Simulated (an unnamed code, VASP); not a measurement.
Ni2Si10 at 2 levels of theory: results, times and hardware

The system is an interface cell of composition Ni2Si10. A relaxation of the atoms and part of the cell at the r²SCAN level (12 atoms, 9×9×2 k mesh) finished in 2.1 min in the unnamed code, on 8 threads of an Intel Xeon at 2.1 GHz (Emerald Rapids).

Cell: 12 atoms, edges of 3.868, 3.868 and 28.142 Å, angles of 90°, 90° and 120°. Single point with forces and stress, computed with VASP 6.6.1. Settings: plane waves to 520 eV with PAW (Ni, Si); a 9×9×1 k mesh; no spin polarisation; PBE. Result: no gap, largest force 0.011 eV/Å.

Another structure of this composition, at the start: 12 atoms, edges of 3.849, 3.849 and 16.237 Å, angles of 90°, 90° and 120°. Relaxation of the atoms and part of the cell, run with the unnamed code. Further output: populations. Settings: plane waves to 500 eV with PAW; a 9×9×2 k mesh; no spin polarisation. r²SCAN took 2.1 min on 8 threads of an Intel Xeon at 2.1 GHz (Emerald Rapids). Result: no gap.

The r²SCAN run was launched with:
    dft run input.yaml --threads 8 --pin off --max-ram 20480MiB --backend cpu --events-out ev --progress --plain --runs-dir out

Times are wall-clock times, each measured once on a host shared with other jobs, which makes it rough. The unnamed code was a development build of December 2026, and later builds may differ in speed. The results hold for the settings shown, and need not be converged.
